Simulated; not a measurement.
The cost of calculations on C2H7BO2

C2H7BO2 (SMILES BOCCO) has 12 atoms, and is taken here as neutral and with spin multiplicity 1. A run at the CCSD(T)/def2-TZVPP level (253 basis functions) took 2.9 min, on 4 threads of an Arm Neoverse V1. Every run below took under five minutes.

Neighbour distances include: C–O 1.41 to 1.42 Å, B–O 1.34 Å, C–C 1.52 Å, O–H 0.96 Å. Single points, run with an electronic-structure code. Hardware for each run: 4 threads of an Arm Neoverse V1.

Method     Basis                       Energy (hartree)  Correlation energy (hartree)  HOMO–LUMO gap (eV)  Dipole (D)  Wall time  Notes
PBE-D4     def2-TZVPP (253 functions)  −255.52868        –                             5.11                1.53        2.3 s      also forces
r²SCAN-D4  def2-TZVPP (253 functions)  −255.69664        –                             5.82                1.56        4.5 s      also forces
B3LYP-D4   def2-TZVPP (253 functions)  −255.86427        –                             7.21                1.59        4.3 s      also forces
PBE0-D4    def2-TZVPP (253 functions)  −255.54838        –                             7.69                –           2.9 s
ωB97X-V    def2-TZVPP (253 functions)  −255.76169        –                             12.31               –           7.5 s
B2PLYP     def2-TZVPP (253 functions)  −255.64132        –                             –                   –           6.0 s      5 frozen orbitals
MP2        def2-QZVPP (495 functions)  −255.34740        −0.98939                      –                   –           37 s       5 frozen orbitals
CCSD(T)    def2-TZVPP (253 functions)  −255.34114        −0.99558                      –                   –           2.9 min    5 frozen orbitals

On like hardware and at like settings, r²SCAN-D4/def2-TZVPP took about 2.0 times as long as PBE-D4/def2-TZVPP, and B3LYP-D4/def2-TZVPP about 1.9 times. No ratio to PBE-D4/def2-TZVPP is drawn for the other higher levels, since the runs differ in settings.

The CCSD(T)/def2-TZVPP run was launched with:
    dft run in.yaml --threads 4 --pin off --events-out ev --progress --plain --max-ram 10444MiB

Each time is the wall time of a single run on a shared host, where other jobs can slow it. The times of the program are those of a development build of December 2026. Unless noted, its times include a search for a lower state from other starts. The results hold for the settings shown, and need not be converged.
